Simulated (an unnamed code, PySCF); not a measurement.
# What PBE cost for CH7FSSi2

CH7FSSi2 (SMILES F[SiH2]SC[SiH3]) has 12 atoms, and is taken here as neutral and with spin multiplicity 1.

Neighbour distances include: Si–S 2.12 Å, Si–F 1.63 Å, C–S 1.84 Å, Si–C 1.89 Å. NMR calculations, computed with PySCF 2.14.0 (with in-house routines). Settings: pcSseg-2 (299 functions); density fitting. Each run used 1 thread of an Arm Neoverse V1.

| Method | Mean C shielding (ppm) | Mean H shielding (ppm) | HOMO–LUMO gap (eV) | Wall time |
| --- | --- | --- | --- | --- |
| BP86 | 172.1 | 27.21 | 4.86 | 50 s |
| PBE | 172.5 | 27.14 | 4.80 | 50 s |
| B3LYP | 172.8 | 27.55 | 6.38 | 37 s |
| LC-ωPBE | 187.2 | 27.58 | 11.60 | 74 s |
| PBE0 | 179.2 | 27.36 | 6.83 | 47 s |

With matching settings and hardware, B3LYP took about 0.73 times as long as PBE. A ratio under one can come from fewer iterations or a quieter host. No ratio to PBE is drawn for LC-ωPBE or PBE0, because of possibly different loads on the hosts.

Another geometry was used too. Neighbour distances include: Si–S 2.13 Å, Si–F 1.64 Å, C–S 1.86 Å, Si–C 1.90 Å. Single points, run with the unnamed code. Each one ran with 2 threads of an Intel Xeon at 2.7 GHz.

| Method | Basis | Energy (hartree) | Correlation energy (hartree) | Notes |
| --- | --- | --- | --- | --- |
| MP2 | def2-TZVPP (286 functions) | −1117.81026 | −0.85319 | 17 frozen orbitals |
| CCSD(T) | def2-SVP (117 functions) | −1117.17623 | −0.74267 | 17 frozen orbitals |

Another geometry was used too. Neighbour distances include: Si–S 2.13 Å, Si–F 1.61 Å, C–S 1.84 Å, Si–C 1.90 Å. Single point, computed with the unnamed code. Settings: def2-SVP (117 functions); no search from other starts. r²SCAN-D4 result: energy −1118.83978 hartree.

The MP2/def2-TZVPP run was launched with `dft run input.yaml --threads 2 --pin off --max-ram 4350MiB --events-out events.jsonl --progress --plain --runs-dir runs`.

Each time is the wall time of a single run on a host shared with other jobs, which makes it rough. The results hold for the settings shown, and need not be converged.
